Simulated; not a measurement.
# C3H9Si: results and run times by method

C3H9Si (SMILES CC(C)[SiH2+]) has 13 atoms, and is taken here with a charge of +1 and with spin multiplicity 1. A run at the r²SCAN-D4/def2-SVP level (105 basis functions) took 4.2 s, on 1 thread of an AMD EPYC 7R43 (Zen 3). Every run below took under ten seconds.

Neighbour distances: Si–C 1.90 Å, C–C 1.54 Å, Si–H 1.46 Å, C–H 1.09 to 1.10 Å. Single points, run with an electronic-structure code. Each one ran with 1 thread of an AMD EPYC 7R43 (Zen 3).

| Method | Basis | Energy (hartree) | Wall time | Notes |
| --- | --- | --- | --- | --- |
| r²SCAN-D4 | def2-SVP (105 functions) | −408.61885 | 4.2 s | no search from other starts |
| HF | STO-3G (33 functions) | −402.85858 | 0.36 s |  |

No cost ratio is given, since the runs differ in settings.

The r²SCAN-D4/def2-SVP run was launched with `dft run input.yaml --threads 1 --pin off --max-ram 2610MiB --events-out events.jsonl --progress --plain --runs-dir runs`.

Each time is the wall time of a single run on a host shared with other jobs, which makes it rough. The program was a development build of December 2026, and later builds may differ in speed. Unless noted, its times include a search for a lower state from other starts. The results hold for the settings shown, and need not be converged.
